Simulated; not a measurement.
# What r²SCAN and CCSD(T) cost for C3H8Se2Si

C3H8Se2Si has 14 atoms, and is taken here as neutral and with spin multiplicity 1. A run at the CCSD(T)/def2-SVP level (164 basis functions) finished in 82 s, on 4 threads of an Arm Neoverse V1.

Neighbour distances include: Si–Se 2.28 to 2.79 Å, C–Se 1.98 to 2.00 Å, Si–C 1.90 Å, Si–H 1.49 Å. Single points, computed with an electronic-structure code. Each run used 4 threads of an Arm Neoverse V1.

| Method | Basis | Energy (hartree) | Correlation energy (hartree) | Wall time | Notes |
| --- | --- | --- | --- | --- | --- |
| MP2 | def2-TZVPP (343 functions) | −5208.14354 | −1.18649 | 20 s | 26 frozen orbitals |
| CCSD(T) | def2-SVP (164 functions) | −5207.19726 | −1.07479 | 82 s | 26 frozen orbitals |

No cost ratio is given, since the runs differ in settings.

Another geometry was used too. Neighbour distances include: Si–Se 2.27 to 2.80 Å, C–Se 1.96 to 1.99 Å, Si–C 1.91 to 1.92 Å, Si–H 1.47 Å. Single point, run with an electronic-structure code. Settings: def2-SVP (164 functions); no search from other starts. r²SCAN-D4 took 3.6 s on 4 threads of an Arm Neoverse V1. Result: energy −5210.88089 hartree.

The CCSD(T)/def2-SVP run was launched with `dft run input.yaml --threads 4 --pin off --max-ram 7830MiB --events-out events.jsonl --progress --plain --runs-dir runs`.

Times are wall-clock times, each measured once on a host shared with other jobs, which makes it rough. The program was a development build of December 2026, and later builds may differ in speed. Unless noted, its times include a search for a lower state from other starts. Results belong to these settings; their convergence is not shown here.
